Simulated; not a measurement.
# AgTlTe at 2 levels of theory: results, times and hardware

The system is a crystal of composition AgTlTe. A relaxation of cell and atoms at the r²SCAN+rVV10 level (6 atoms, 8×6×2 k mesh) finished in 3.3 min, on 2 threads of an Arm Neoverse V2. Every run below took under five minutes.

Starting cell: 6 atoms, space group Pmmn, edges of 3.089, 4.545 and 10.977 Å, angles of 90°, 25.68 Å³ per atom. Relaxation of cell and atoms, run with an electronic-structure code. Further output: fields on a grid. Settings: plane waves to 500 eV with PAW; an 8×6×2 k mesh; no spin polarisation. r²SCAN+rVV10 took 3.3 min on 2 threads of an Arm Neoverse V2. Result: relaxed volume 27.16 Å³/atom, no gap.

Starting cell: 6 atoms, space group Pmmn, edges of 3.890, 4.481 and 9.815 Å, angles of 90°, 28.52 Å³ per atom. Relaxation of cell and atoms, run with an electronic-structure code. Settings: plane waves to 420 eV with PAW; a 6×6×2 k mesh; no spin polarisation. PBEsol took 3.7 min on 2 threads of an Arm Neoverse V2. Result: relaxed volume 25.68 Å³/atom, no gap.

The r²SCAN+rVV10 run was launched with `dft run input.yaml --threads 2 --pin off --max-ram 2211MiB --backend cpu --events-out ev --progress --plain --runs-dir out`.

Times are wall-clock times, each measured once on a host shared with other jobs, which makes it rough. The program was a development build of December 2026, and later builds may differ in speed. Results belong to these settings; their convergence is not shown here.
